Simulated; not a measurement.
# The cost of calculations on CH6BGaS

CH6BGaS has 10 atoms, and is taken here with a charge of −1 and with spin multiplicity 2. A run at the PBE0-DH/aug-cc-pVDZ level (163 basis functions) took 27 s, on 4 threads of an Intel Xeon at 2.6 GHz. Every run below took under a minute.

Neighbour distances include: Ga–B 2.07 Å, C–S 1.81 Å, B–S 1.75 Å, Ga–H 1.58 Å. Single points with forces, run with an electronic-structure code. Settings: unrestricted. Hardware for each run: 4 threads of an Intel Xeon at 2.6 GHz.

| Method | Basis | Energy (hartree) | Wall time | Notes |
| --- | --- | --- | --- | --- |
| RPBE | def2-mTZVP (114 functions) | −2389.51035 | 1.4 s | no search from other starts |
| BHLYP | def2-TZVPP (236 functions) | −2389.56178 | 11 s |  |
| PBE0-DH | aug-cc-pVDZ (163 functions) | −2388.95053 | 27 s | 16 frozen orbitals |

No ratio to RPBE/def2-mTZVP is drawn for BHLYP/def2-TZVPP or PBE0-DH/aug-cc-pVDZ, since the runs differ in settings.

The PBE0-DH/aug-cc-pVDZ run was launched with `dft run in.yaml --threads 4 --pin off --events-out ev --progress --plain --max-ram 10444MiB`.

Times are wall-clock times, each measured once on a host shared with other jobs, which makes it rough. The program was a development build of December 2026, and later builds may differ in speed. Unless noted, its times include a search for a lower state from other starts. Results belong to these settings; their convergence is not shown here.
